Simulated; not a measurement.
# Timings for SrCaI4: PBE, HSE06 and more

The system is a crystal of composition SrCaI4. A run at the HSE06 level (6 atoms, 2×2×4 k mesh) took 70 s, on 4 threads of an Arm Neoverse V2. Every run below took under five minutes.

Cell: 6 atoms, space group Cmmm, edges of 7.585, 7.585 and 4.790 Å, angles of 90°, 45.93 Å³ per atom. Single points with forces, stress and bands on a path, run with an electronic-structure code. Settings: no spin polarisation. Each run used 4 threads of an Arm Neoverse V2.

| Method | Basis | k mesh | Gap (eV) | Pressure (GPa) | Largest force (eV/Å) | Wall time | Notes |
| --- | --- | --- | --- | --- | --- | --- | --- |
| PBE | PAW, 420 eV | 4×4×6 | 3.50 | 0.3 | 0.022 | 15 s | also fields on a grid |
| r²SCAN | PAW, 500 eV | 4×4×6 | 4.00 | 0.0 | 0.004 | 16 s | also fields on a grid |
| HF | PAW, 420 eV | 2×2×4 | 10.64 | 2.6 | 0.125 | 96 s | also fields on a grid |
| HSE06 | PAW, 420 eV | 2×2×4 | 4.55 | 0.1 | 0.033 | 70 s |  |
| PBE0 | PAW, 420 eV | 2×2×4 | 5.26 | 0.1 | 0.033 | 71 s | also fields on a grid |

With matching settings and hardware, PBE0 took about 0.75 times as long as HF. A ratio under one can come from fewer iterations or a quieter host. No ratio to HF is drawn for HSE06, since the runs differ in settings.

Starting cell: 6 atoms, space group Cmmm, edges of 7.628, 7.628 and 4.823 Å, angles of 90°, 46.78 Å³ per atom. Relaxations of cell and atoms, computed with an electronic-structure code. Settings: a 4×4×6 k mesh; no spin polarisation. Each run used 4 threads of an Arm Neoverse V2.

| Method | Basis | Relaxed volume (Å³/atom) | Gap (eV) | Wall time | Notes |
| --- | --- | --- | --- | --- | --- |
| PBEsol | PAW, 420 eV | 44.06 | 3.40 | 23 s |  |
| r²SCAN | PAW, 500 eV | 45.93 | 4.00 | 55 s | also fields on a grid |

No ratio is drawn from the two times, since the runs differ in settings.

The HSE06 run was launched with `dft run input.yaml --threads 4 --pin off --max-ram 5529MiB --backend cpu --events-out ev --progress --plain --runs-dir out`.

Each time is the wall time of a single run on a host shared with other jobs, which makes it rough. The program was a development build of December 2026, and later builds may differ in speed. Gaps are read on the k mesh, which can miss the band edges. The results hold for the settings shown, and need not be converged.
